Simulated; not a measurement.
# What HF and r²SCAN cost for C5H5OPS

C5H5OPS (SMILES Oc1cccc(S)p1) has 13 atoms, and is taken here as neutral and with spin multiplicity 1. A run at the r²SCAN-D4/def2-SVP level (145 basis functions) finished in 3.3 s, on 2 threads of an Arm Neoverse V2.

Neighbour distances include: C–S 1.77 Å, C–P 1.75 Å, C–O 1.36 Å, C–C 1.38 to 1.39 Å. Single points, computed with an electronic-structure code. Each one ran with 2 threads of an Arm Neoverse V2.

| Method | Basis | Energy (hartree) | HOMO–LUMO gap (eV) | Wall time | Notes |
| --- | --- | --- | --- | --- | --- |
| r²SCAN-D4 | def2-SVP (145 functions) | −1007.66876 | 3.50 | 3.3 s | no search from other starts |
| HF | STO-3G (53 functions) | −993.82475 | – | 0.30 s |  |

No cost ratio is given, since the runs differ in settings.

The r²SCAN-D4/def2-SVP run was launched with `dft run input.yaml --threads 2 --pin off --max-ram 5220MiB --events-out events.jsonl --progress --plain --runs-dir runs`.

Each time is the wall time of a single run on a shared host, where other jobs can slow it. The times of the program are those of a development build of December 2026. Unless noted, its times include a search for a lower state from other starts. The results hold for the settings shown, and need not be converged.
